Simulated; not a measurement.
What BLYP and CCSD(T) cost for C3H7ClSi

C3H7ClSi (SMILES C=C(Cl)[SiH2]C) has 12 atoms, and is taken here as neutral and with spin multiplicity 1. A run at the CCSD(T)/def2-TZVPP level (275 basis functions) finished in 3.4 min, on 4 threads of an Arm Neoverse V2. Every run below took under five minutes.

Neighbour distances include: C–Cl 1.74 Å, Si–C 1.86 to 1.87 Å, C–C 1.33 Å, Si–H 1.49 Å. Single points, computed with an electronic-structure code. Each run used 4 threads of an Arm Neoverse V2.

Method     Basis                       Energy (hartree)  Correlation energy (hartree)  HOMO–LUMO gap (eV)  Dipole (D)  Wall time  Notes
BLYP-D4    def2-TZVPP (275 functions)  −868.23093        –                             4.77                –           2.5 s
revPBE-D4  def2-TZVPP (275 functions)  −868.12994        –                             4.81                –           2.3 s
B97M-V     def2-TZVPP (275 functions)  −868.09186        –                             5.28                –           10 s
r²SCAN-D4  def2-TZVPP (275 functions)  −868.15142        –                             5.20                1.31        6.0 s      also forces
HSE06-D4   def2-TZVPP (275 functions)  −867.84419        –                             6.13                –           4.1 s
LC-ωPBE    def2-TZVPP (275 functions)  −867.98268        –                             11.88               –           3.1 s
PBE0-D4    def2-TZVPP (275 functions)  −867.86650        –                             6.91                –           3.9 s
B2PLYP     def2-TZVPP (275 functions)  −867.91637        –                             –                   –           6.5 s      13 frozen orbitals
MP2        def2-QZVPP (521 functions)  −867.07180        −0.87588                      –                   –           29 s       13 frozen orbitals
RPA@PBE    def2-TZVPP (275 functions)  −867.50242        −1.39162                      –                   –           6.0 s      13 frozen orbitals
CCSD(T)    def2-TZVPP (275 functions)  −867.08177        −0.91294                      –                   –           3.4 min    13 frozen orbitals

With matching settings and hardware, B2PLYP/def2-TZVPP took about 2.6 times as long as BLYP-D4/def2-TZVPP, RPA@PBE/def2-TZVPP about 2.4 times and CCSD(T)/def2-TZVPP about 82 times. No ratio to BLYP-D4/def2-TZVPP is drawn for r²SCAN-D4/def2-TZVPP or MP2/def2-QZVPP, since the runs differ in settings.

The CCSD(T)/def2-TZVPP run was launched with:
    dft run in.yaml --threads 4 --pin off --events-out ev --progress --plain --max-ram 10444MiB

Times are wall-clock times, each measured once on a host shared with other jobs, which makes it rough. The times of the program are those of a development build of December 2026. Unless noted, its times include a search for a lower state from other starts. The results hold for the settings shown, and need not be converged.
